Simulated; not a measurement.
The cost of calculations on Zn2SnN2

The system is a crystal of composition Zn2SnN2. A run at the r²SCAN level (5 atoms, 12×12×12 k mesh) needed 37 s, on 1 thread of an Intel Xeon 6975P-C (Granite Rapids). Every run below took under a minute.

Starting cell: 5 atoms, space group Immm, edges of 5.002 Å, angles of 133.1°, 122.6° and 77.2°, 14.95 Å³ per atom. Relaxation of cell and atoms, computed with an electronic-structure code. Settings: plane waves to 420 eV with PAW; a 4×4×4 k mesh; no spin polarisation. PBE took 17 s on 1 thread of an Intel Xeon 6975P-C (Granite Rapids). Result: relaxed volume 15.78 Å³/atom, gap 0.42 eV.

Another cell: 5 atoms, space group Immm, edges of 6.235 Å, angles of 147.1°, 146.2° and 47.9°, 14.60 Å³ per atom. Single point with forces and stress, run with an electronic-structure code. Settings: plane waves to 500 eV with PAW; a 12×12×12 k mesh; no spin polarisation. r²SCAN took 37 s on 1 thread of an Intel Xeon 6975P-C (Granite Rapids). Result: no gap, pressure −4.5 GPa, largest force 0.104 eV/Å.

The r²SCAN run was launched with:
    dft run input.yaml --threads 1 --pin off --max-ram 2560MiB --backend cpu --events-out ev --progress --plain --runs-dir out

Each time is the wall time of a single run on a shared host, where other jobs can slow it. The program was a development build of December 2026, and later builds may differ in speed. Gaps are read on the k mesh, which can miss the band edges. The results hold for the settings shown, and need not be converged.
